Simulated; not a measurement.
# The cost of calculations on C5H4BClO

C5H4BClO (SMILES O=CC1=CC=CB1Cl) has 12 atoms, and is taken here as neutral and with spin multiplicity 3, which need not be its ground state. A run at the CCSD(T)/def2-SVP level (136 basis functions) needed 4.8 min, on 2 threads of an Intel Xeon at 2.5 GHz (Skylake/Cascade Lake). Every run below took under five minutes.

Neighbour distances include: B–Cl 1.77 Å, C–O 1.22 Å, C–C 1.39 to 1.46 Å, B–C 1.54 to 1.56 Å. Single points, run with an electronic-structure code. Settings: unrestricted. Each run used 2 threads of an Intel Xeon at 2.5 GHz (Skylake/Cascade Lake).

| Method | Basis | Energy (hartree) | Correlation energy (hartree) | Wall time | Notes |
| --- | --- | --- | --- | --- | --- |
| MP2 | def2-TZVPP (315 functions) | −752.04058 | −1.21905 | 88 s | 12 frozen orbitals |
| CCSD(T) | def2-SVP (136 functions) | −751.42479 | −1.08454 | 4.8 min | 12 frozen orbitals |

No cost ratio is given, since the runs differ in settings. ⟨S²⟩ of the unrestricted determinant reaches 2.22, against 2.00 for a pure spin state.

The CCSD(T)/def2-SVP run was launched with `dft run input.yaml --threads 2 --pin off --max-ram 5220MiB --events-out events.jsonl --progress --plain --runs-dir runs`.

Each time is the wall time of a single run on a host shared with other jobs, which makes it rough. The program was a development build of December 2026, and later builds may differ in speed. Unless noted, its times include a search for a lower state from other starts. The results hold for the settings shown, and need not be converged.
